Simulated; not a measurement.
# How long does ωB97X take for CH5FNY?

CH5FNY has 9 atoms, and is taken here with a charge of −1 and with spin multiplicity 2. A run at the ωB97X/def2-mTZVPP level (125 basis functions) needed 8.5 s, on 4 threads of an Arm Neoverse V1.

Neighbour distances include: Y–F 2.01 Å, Y–N 2.13 Å, Y–C 2.37 Å, N–H 1.01 Å. Single point with forces, computed with an electronic-structure code. Settings: def2-TZVP (163 functions); restricted open-shell; core potential. PBE-D3(BJ)-ATM took 4.5 s on 4 threads of an Arm Neoverse V1. Result: energy −234.03447 hartree.

Another geometry was used too. Neighbour distances include: Y–F 2.05 Å, Y–N 2.11 Å, Y–C 2.38 Å, N–H 0.98 to 1.02 Å. The geometry need not be a minimum. Single point, run with an electronic-structure code. Settings: def2-mTZVPP (125 functions); unrestricted; core potential. ωB97X took 8.5 s on 4 threads of an Arm Neoverse V1. Result: energy −234.17138 hartree.

The ωB97X/def2-mTZVPP run was launched with `dft run in.yaml --threads 4 --pin off --events-out ev --progress --plain --max-ram 10444MiB`.

Each time is the wall time of a single run on a shared host, where other jobs can slow it. The times of the program are those of a development build of December 2026. Unless noted, its times include a search for a lower state from other starts. Results belong to these settings; their convergence is not shown here.
